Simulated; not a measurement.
# Timings for CH4BLiO: PBE, CCSD(T) and more

CH4BLiO has 8 atoms, and is taken here as neutral and with spin multiplicity 1. A run at the CCSD(T)/def2-TZVPP level (168 basis functions) took 31 s, on 2 threads of an Arm Neoverse V2. Every run below took under a minute.

Neighbour distances: C–O 1.42 Å, B–O 1.27 Å, C–H 1.09 Å, Li–H 1.60 Å. No bond of normal length joins LiH and CH3BO, which come within 2.59 Å. Single points, computed with an electronic-structure code. Settings: def2-TZVPP (168 functions). Hardware for each run: 2 threads of an Arm Neoverse V2.

| Method | Energy (hartree) | Correlation energy (hartree) | HOMO–LUMO gap (eV) | Wall time | Notes |
| --- | --- | --- | --- | --- | --- |
| PBE-D4 | −147.86509 | – | – | 1.6 s |  |
| r²SCAN-D4 | −147.97934 | – | – | 3.1 s |  |
| B3LYP-D4 | −148.09886 | – | – | 2.2 s |  |
| PBE0-D4 | −147.88031 | – | 4.64 | 1.9 s |  |
| ωB97M-V | −148.00721 | – | – | 7.0 s |  |
| CCSD(T) | −147.77076 | −0.59794 | – | 31 s | 3 frozen orbitals |

With matching settings and hardware, r²SCAN-D4 took about 1.9 times as long as PBE-D4, ωB97M-V about 4.4 times and CCSD(T) about 19 times.

The CCSD(T) run was launched with `dft run in.yaml --threads 2 --pin off --events-out ev --progress --plain --max-ram 4352MiB`.

Each time is the wall time of a single run on a shared host, where other jobs can slow it. The times of the program are those of a development build of December 2026. Unless noted, its times include a search for a lower state from other starts. Results belong to these settings; their convergence is not shown here.
